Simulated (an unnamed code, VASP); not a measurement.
# The cost of calculations on Sn8HO16

The system is a supercell of composition Sn8HO16 with a charge of +1 per cell. A run at the HSE06 level (25 atoms, 1×1×1 shifted k mesh) finished in 15 s in the unnamed code, on 8 threads of an Intel Xeon Platinum 8259CL (Cascade Lake).

Cell: 25 atoms, edges of 6.827, 6.827 and 6.476 Å, angles of 90°, 12.07 Å³ per atom. Single points with forces, run with the unnamed code. Settings: no spin polarisation. Each one ran with 8 threads of an Intel Xeon Platinum 8259CL (Cascade Lake).

| Method | Basis | k mesh | Gap (eV) | Largest force (eV/Å) | Wall time |
| --- | --- | --- | --- | --- | --- |
| LDA | PAW (an earlier set), 420 eV | 1×1×1 shifted | 2.66 | 0.385 | 1.4 s |
| PBE | PAW (an earlier set), 420 eV | 2×2×2 shifted | 2.79 | 0.031 | 2.5 s |
| r²SCAN | PAW (an earlier set), 500 eV | 1×1×1 shifted | 3.41 | 0.433 | 2.5 s |
| HSE06 | PAW (an earlier set), 420 eV | 1×1×1 shifted | 4.58 | 0.591 | 15 s |

At the same numerical settings on the same kind of machine, HSE06 took about 11 times as long as LDA. No ratio to LDA is drawn for r²SCAN, since the runs differ in settings. From LDA to HSE06 the gap goes from 2.66 to 4.58 eV.

Another structure of this composition: 25 atoms, edges of 6.826, 6.826 and 6.477 Å, angles of 90°, 12.07 Å³ per atom. Single point with forces and stress, run with VASP 6.6.1. Settings: plane waves to 520 eV with PAW (H, O, Sn_d); a 1×1×1 k mesh; no spin polarisation; HSE06 (PRECFOCK = Fast) on one NVIDIA H100 GPU and 1 MPI rank on an AMD EPYC 7R13 (Zen 3). Result: largest force 0.168 eV/Å.

The HSE06 (unnamed code) run was launched with `dft run input.yaml --threads 8 --pin off --max-ram 18841MiB --backend cpu --events-out ev --progress --plain --runs-dir out`.

Times are wall-clock times, each measured once on a host shared with other jobs, which makes it rough. The unnamed code was a development build of December 2026, and later builds may differ in speed. Gaps lie between the cell's highest filled and lowest empty level on the k mesh. The 1×1×1 mesh is coarse, and a denser one would cost more. Results belong to these settings; their convergence is not shown here.
